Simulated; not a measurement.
# C4H9Al: results and run times by method

C4H9Al has 14 atoms, and is taken here as neutral and with spin multiplicity 1. A run at the CCSD(T)/def2-SVP level (119 basis functions) finished in 8.1 s, on 2 threads of an Intel Xeon Platinum 8488C (Sapphire Rapids). Every run below took under ten seconds.

Neighbour distances: Al–C 2.10 to 2.24 Å, C–C 1.40 to 1.50 Å, Al–H 1.59 Å, C–H 1.09 to 1.10 Å. Single points, run with an electronic-structure code. Hardware for each run: 2 threads of an Intel Xeon Platinum 8488C (Sapphire Rapids).
- PBE0 (def2-SVPD, 176 functions; also forces): 6.3 s; energy −399.75050 hartree, HOMO–LUMO gap 6.02 eV, dipole 2.19 D
- MP2 (def2-TZVPP, 292 functions; 9 frozen orbitals): 6.9 s; energy −399.43068 hartree, correlation energy −0.77188 hartree
- CCSD(T) (def2-SVP, 119 functions; 9 frozen orbitals): 8.1 s; energy −399.12084 hartree, correlation energy −0.71743 hartree

No ratio to PBE0/def2-SVPD is drawn for MP2/def2-TZVPP or CCSD(T)/def2-SVP, since the runs differ in settings.

The CCSD(T)/def2-SVP run was launched with `dft run input.yaml --threads 2 --pin off --max-ram 4350MiB --events-out events.jsonl --progress --plain --runs-dir runs`.

Each time is the wall time of a single run on a shared host, where other jobs can slow it. The times of the program are those of a development build of December 2026. Unless noted, its times include a search for a lower state from other starts. Results belong to these settings; their convergence is not shown here.
